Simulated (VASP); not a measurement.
# How long does r²SCAN take for HoPo?

The system is a crystal of composition HoPo. A run at the r²SCAN level (2 atoms, 11×11×11 k mesh) took 6.2 min in VASP, with 4 MPI ranks on an Intel Xeon Platinum 8559C (Emerald Rapids). Every run below took under ten minutes.

Cell: 2 atoms, space group Fm-3m, edges of 4.384 Å, angles of 60°, 29.79 Å³ per atom. Single points with populations, run with VASP 6.6.1. Settings: spin-polarised.
- PBE (plane waves to 690 eV with PAW (Ho, Po_d); 9×9×9 mesh): 3.9 min with 1 MPI rank on an Intel Xeon Platinum 8488C (Sapphire Rapids); no gap, pressure 6.3 GPa, net moment 3.36 μB
- r²SCAN (plane waves to 800 eV with PAW (Ho, Po_d); 11×11×11 mesh): 6.2 min with 4 MPI ranks on an Intel Xeon Platinum 8559C (Emerald Rapids); no gap, pressure 5.2 GPa, net moment 3.58 μB

No ratio is drawn from the two times, since the runs differ in hardware and settings. The time of r²SCAN includes a first step with PBE, which took 1.8 min.

Each step of the r²SCAN run was launched with `mpirun -np 4 vasp_std > vasp.out`.

Times are wall-clock times, each measured once on a host shared with other jobs, which makes it rough. Some runs may not have reached the lowest state. Results belong to these settings; their convergence is not shown here.
